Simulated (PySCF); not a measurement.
# The cost of calculations on CH6OSSi2

CH6OSSi2 (SMILES CO[Si]S[SiH3]) has 11 atoms, and is taken here as neutral and with spin multiplicity 1. An NMR calculation at the PBE0/pcSseg-1 level (136 basis functions) took 29 s in PySCF, on 1 thread of an Arm Neoverse N1. Every run below took under a minute.

Neighbour distances include: Si–S 2.15 to 2.20 Å, Si–O 1.65 Å, C–O 1.40 Å, Si–H 1.49 Å. NMR calculation with field gradients and fields on a grid, run with PySCF 2.14.0 (with in-house routines). Settings: pcSseg-1 (136 functions); density fitting. PBE0 took 29 s on 1 thread of an Arm Neoverse N1. Result: mean C shielding 126.6 ppm, mean H shielding 26.63 ppm, HOMO–LUMO gap 5.15 eV.

The geometry is the same as above. TDDFT calculation with polarisability, run with PySCF 2.14.0 (with in-house routines). Settings: 6-31G* (94 functions); density fitting. PBE (6 singlets and 4 triplets) took 20 s on 1 thread of an Arm Neoverse N1. Result: lowest singlet excitation 3.91 eV, HOMO–LUMO gap 3.37 eV.

Times are wall-clock times, each measured once on a shared host, where other jobs can slow it. The results hold for the settings shown, and need not be converged.
